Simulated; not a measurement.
# C15H15Br3N3V at 10 levels of theory: results, times and hardware

C15H15Br3N3V has 37 atoms, and is taken here as neutral and with spin multiplicity 3, which need not be its ground state. A run at the RPA@PBE/def2-SVP level (454 basis functions) finished in 25 s, on one NVIDIA H100 GPU and 2 threads of an AMD EPYC 7R13 (Zen 3), building on an earlier run. Every run below took under five minutes.

Neighbour distances include: V–Br 2.44 to 2.46 Å, V–N 2.16 to 2.25 Å, C–N 1.35 to 1.36 Å, C–C 1.40 Å. Single points, computed with an electronic-structure code. Settings: no search from other starts. Each run used one NVIDIA H100 GPU and 2 threads of an AMD EPYC 7R13 (Zen 3).

| Method | Basis | Energy (hartree) | Correlation energy (hartree) | Dipole (D) | Wall time | Notes |
| --- | --- | --- | --- | --- | --- | --- |
| LDA | def2-TZVP (837 functions) | −9392.41985 | – | – | 21 s | unrestricted; density fitting; started from an earlier run |
| PBE-D4 | def2-TZVP (837 functions) | −9409.58727 | – | 12.59 | 19 s | unrestricted; density fitting; started from an earlier run; also forces |
| r²SCAN-D4 | def2-TZVP (837 functions) | −9411.38550 | – | – | 19 s | unrestricted; density fitting; started from an earlier run |
| HF | 6-31G (300 functions) | −9399.03198 | – | – | 17 s | unrestricted |
| B3LYP-D4 | 6-31G (300 functions) | −9410.39946 | – | – | 36 s | unrestricted |
| PBE0-D4 | def2-TZVP (837 functions) | −9409.90395 | – | – | 21 s | unrestricted; density fitting; started from an earlier run |
| r²SCAN0-D4 | def2-TZVP (837 functions) | −9411.24896 | – | – | 26 s | unrestricted; density fitting; started from an earlier run |
| MP2 | def2-SVP (454 functions) | −9402.19327 | −3.32542 | – | 19 s | 50 frozen orbitals; unrestricted; started from an earlier run |
| RPA@PBE | def2-SVP (454 functions) | −9403.89136 | −5.34346 | – | 25 s | 50 frozen orbitals; unrestricted; started from an earlier run |
| CCSD(T) | STO-3G (177 functions) | −9299.86388 | −1.44823 | – | 68 s | 50 frozen orbitals; restricted open-shell |

No ratio to PBE-D4/def2-TZVP is drawn for the higher levels, since the runs differ in settings. ⟨S²⟩ of the unrestricted determinant reaches 3.66, against 2.00 for a pure spin state.

The RPA@PBE/def2-SVP run was launched with `dft run in.yaml --threads 2 --pin off --events-out ev --progress --plain --max-ram 32768MiB --backend cuda --devices 0, --max-vram 18GiB`.

Times are wall-clock times, each measured once on a host shared with other jobs, which makes it rough. Other jobs may have used the GPU too. The times of the program are those of a development build of December 2026. The results hold for the settings shown, and need not be converged.
